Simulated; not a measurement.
Timings for CH6FKSi2: HF and r²SCAN

CH6FKSi2 has 11 atoms, and is taken here as neutral and with spin multiplicity 1. A run at the r²SCAN-D4/def2-SVP level (118 basis functions) took 3.9 s, on 2 threads of an Arm Neoverse V1.

Neighbour distances include: K–Si 3.13 to 3.48 Å, Si–F 1.64 Å, Si–C 1.89 to 1.90 Å, K–H 1.84 to 2.89 Å. Single points, computed with an electronic-structure code. Hardware for each run: 2 threads of an Arm Neoverse V1.

Method     Basis                     Energy (hartree)  Wall time  Notes
r²SCAN-D4  def2-SVP (118 functions)  −1319.87942       3.9 s      no search from other starts
HF         STO-3G (47 functions)     −1303.11854       0.26 s

No cost ratio is given, since the runs differ in settings.

The r²SCAN-D4/def2-SVP run was launched with:
    dft run input.yaml --threads 2 --pin off --max-ram 4350MiB --events-out events.jsonl --progress --plain --runs-dir runs

Times are wall-clock times, each measured once on a host shared with other jobs, which makes it rough. The times of the program are those of a development build of December 2026. Unless noted, its times include a search for a lower state from other starts. Results belong to these settings; their convergence is not shown here.
